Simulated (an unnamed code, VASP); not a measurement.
# Be3CdSe4: results and run times by method

The system is a crystal of composition Be3CdSe4. A relaxation of cell and atoms at the r²SCAN+rVV10 level (8 atoms, 6×6×6 k mesh) took 64 min in VASP, with 1 MPI rank on an AMD EPYC (Zen 5).

Starting cell: 8 atoms, space group I-42m, edges of 6.531 Å, angles of 131.2°, 131.2° and 71.4°, 19.26 Å³ per atom. Relaxation of cell and atoms, computed with VASP 6.6.1. Settings: plane waves to 660 eV with PAW (Be, Cd, Se); a 6×6×6 k mesh; no spin polarisation. r²SCAN+rVV10 took 64 min with 1 MPI rank on an AMD EPYC (Zen 5). Result: relaxed volume 19.59 Å³/atom, gap 3.11 eV.

The time of r²SCAN+rVV10 includes a first relaxation with PBE, which took 9.6 min.

Starting cell: 8 atoms, space group I-42m, edges of 6.539 Å, angles of 131.8°, 131.8° and 70.6°, 19.06 Å³ per atom. Relaxation of cell and atoms, run with the unnamed code. Settings: plane waves to 420 eV with PAW; a 3×3×3 k mesh; no spin polarisation; PBE. Result: relaxed volume 19.94 Å³/atom, gap 2.62 eV.

Each step of the r²SCAN+rVV10 run was launched with `mpirun -np 1 vasp_std > vasp.out`.

Each time is the wall time of a single run on a host shared with other jobs, which makes it rough. The unnamed code was a development build of December 2026. Gaps are read on the k mesh, which can miss the band edges. Results belong to these settings; their convergence is not shown here.
